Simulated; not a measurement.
Hg25Cd7Te32: results and run times by method

The system is a periodic cell of composition Hg25Cd7Te32. A run at the HSE06 level (64 atoms, 1×1×1 k mesh) needed 99 s, on one NVIDIA GB300 GPU and 8 threads of an Arm Neoverse V2.

Cell: 64 atoms, space group P1, edges of 13.011 Å, angles of 90°, 34.42 Å³ per atom. Single points with forces, populations and analysis of states, computed with an electronic-structure code. Settings: a 1×1×1 k mesh; no spin polarisation. Hardware for each run: one NVIDIA GB300 GPU and 8 threads of an Arm Neoverse V2.

Method  Basis        Gap (eV)  Largest force (eV/Å)  Wall time
PBE     PAW, 420 eV  none      0.082                 5.5 s
r²SCAN  PAW, 500 eV  none      0.092                 8.9 s
HSE06   PAW, 420 eV  0.32      0.115                 99 s

No ratio to PBE is drawn for r²SCAN or HSE06, because of different settings or a GPU on a shared host. HSE06 gives a gap of 0.32 eV where PBE gives none.

The HSE06 run was launched with:
    dft run in.yaml --threads 8 --pin off --max-ram 118750MiB --runs-dir r --events-out ev --progress --plain --backend cuda --devices 0,

Times are wall-clock times, each measured once on a shared host, where other jobs can slow it. Other jobs may have used the GPU too. The program was a development build of December 2026, and later builds may differ in speed. Gaps are read on the k mesh, which can miss the band edges. The 1×1×1 mesh is coarse, and a denser one would cost more. The results hold for the settings shown, and need not be converged.
